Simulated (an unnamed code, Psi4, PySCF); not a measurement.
# C6H12Cl4Si4: results and run times by method

C6H12Cl4Si4 (SMILES Cl[Si]12C[Si]3(Cl)C[Si](Cl)(C1)C[Si](Cl)(C2)C3) has 26 atoms, and is taken here as neutral and with spin multiplicity 1. A run at the MP2/def2-SVP level (288 basis functions) took 92 s in the unnamed code, on 8 threads of an Intel Xeon Platinum 8488C (Sapphire Rapids).

Neighbour distances: Si–Cl 2.04 Å, Si–C 1.90 Å, C–H 1.09 Å. Single points, run with the unnamed code.

| Method | Basis | Energy (hartree) | Correlation energy (hartree) | HOMO–LUMO gap (eV) | Wall time | Hardware | Notes |
| --- | --- | --- | --- | --- | --- | --- | --- |
| BLYP | def2-SVP (288 functions) | −3233.66502 | – | 5.57 | 20 s | 8 threads, Intel Xeon Platinum 8375C (Ice Lake) | also forces |
| r²SCAN-D4 | def2-SVP (288 functions) | −3233.57239 | – | 6.05 | 5.1 s | 8 threads, Intel Xeon Platinum 8375C (Ice Lake) | no search from other starts |
| HF | def2-SVP (288 functions) | −3227.18184 | – | 14.29 | 19 s | 8 threads, Intel Xeon Platinum 8375C (Ice Lake) | also forces |
| B3LYP | 6-31G* (266 functions) | −3234.98181 | – | 7.20 | 26 s | 8 threads, Intel Xeon Platinum 8375C (Ice Lake) | also forces |
| PBE0 | def2-SVP (288 functions) | −3232.54041 | – | 7.57 | 25 s | 8 threads, Intel Xeon Platinum 8375C (Ice Lake) | also forces |
| MP2 | def2-SVP (288 functions) | −3228.90707 | −1.72523 | – | 92 s | 8 threads, Intel Xeon Platinum 8488C (Sapphire Rapids) | 46 frozen orbitals; also forces |
| RPA@BLYP | 6-31G (182 functions) | −3229.20541 | −1.50546 | – | 5.1 s | 8 threads, Intel Xeon Platinum 8375C (Ice Lake) | 46 frozen orbitals; density fitting |
| SC-NEVPT2(6,4) | STO-3G (114 functions) | −3193.15498 | – | – | 33 s | 8 threads, Arm Neoverse V1 |  |
| CCSD(T) | STO-3G (114 functions) | −3193.27904 | −0.59610 | – | 3.6 s | 8 threads, Arm Neoverse V1 | 46 frozen orbitals |

With matching settings and hardware, PBE0/def2-SVP took about 1.3 times as long as BLYP/def2-SVP. No ratio to BLYP/def2-SVP is drawn for the other higher levels, since the runs differ in hardware or settings.

The geometry is the same as above. Single points with forces, run with PySCF 2.14.0. Each run used 8 threads of an Intel Xeon Platinum 8259CL (Cascade Lake).

| Method | Basis | Energy (hartree) | Correlation energy (hartree) | HOMO–LUMO gap (eV) | Notes |
| --- | --- | --- | --- | --- | --- |
| BLYP | def2-SVP (288 functions) | −3233.66501 | – | 5.58 |  |
| r²SCAN | def2-SVP (288 functions) | −3233.55832 | – | 6.06 | density fitting with def2-universal-jkfit |
| HF | def2-SVP (288 functions) | −3227.18184 | – | 14.29 |  |
| PBE0 | def2-SVP (288 functions) | −3232.54040 | – | 7.58 |  |
| MP2 | STO-3G (114 functions) | −3193.15474 | −0.47174 | – | 46 frozen orbitals |

On like hardware and at like settings, PBE0/def2-SVP took about as long as BLYP/def2-SVP. No ratio to BLYP/def2-SVP is drawn for r²SCAN/def2-SVP or MP2/STO-3G, since the runs differ in settings.

The geometry is the same as above. Single points, computed with Psi4 1.11.

| Method | Basis | Energy (hartree) | Correlation energy (hartree) | HOMO–LUMO gap (eV) | Hardware | Notes |
| --- | --- | --- | --- | --- | --- | --- |
| BP86 | STO-3G (114 functions) | −3198.92427 | – | 6.79 | 1 thread, Intel Xeon Platinum 8488C (Sapphire Rapids) | also forces |
| r²SCAN | 6-31G** (288 functions) | −3234.53101 | – | 6.05 | 1 thread, Intel Xeon Platinum 8488C (Sapphire Rapids) | density fitting; also forces |
| M05 | 6-311++G(2d,2p) (562 functions) | −3242.60446 | – | 7.45 | 1 thread, Intel Xeon Platinum 8375C (Ice Lake) | sfX2C; density fitting |
| MP2 | STO-3G (114 functions) | −3193.15474 | −0.47174 | – | 1 thread, Intel Xeon Platinum 8488C (Sapphire Rapids) | 46 frozen orbitals |

No ratio to BP86/STO-3G is drawn for r²SCAN/6-31G**, M05/6-311++G(2d,2p) or MP2/STO-3G, since the runs differ in hardware or settings.

The MP2/def2-SVP run was launched with `dft run job.yaml --threads 8 --pin off --max-ram 17400MiB --events-out events.jsonl --progress --plain --runs-dir runs`.

Times are wall-clock times, each measured once on a host shared with other jobs, which makes it rough. The unnamed code was a development build of December 2026, and later builds may differ in speed. Unless noted, its times include a search for a lower state from other starts. Results belong to these settings; their convergence is not shown here.
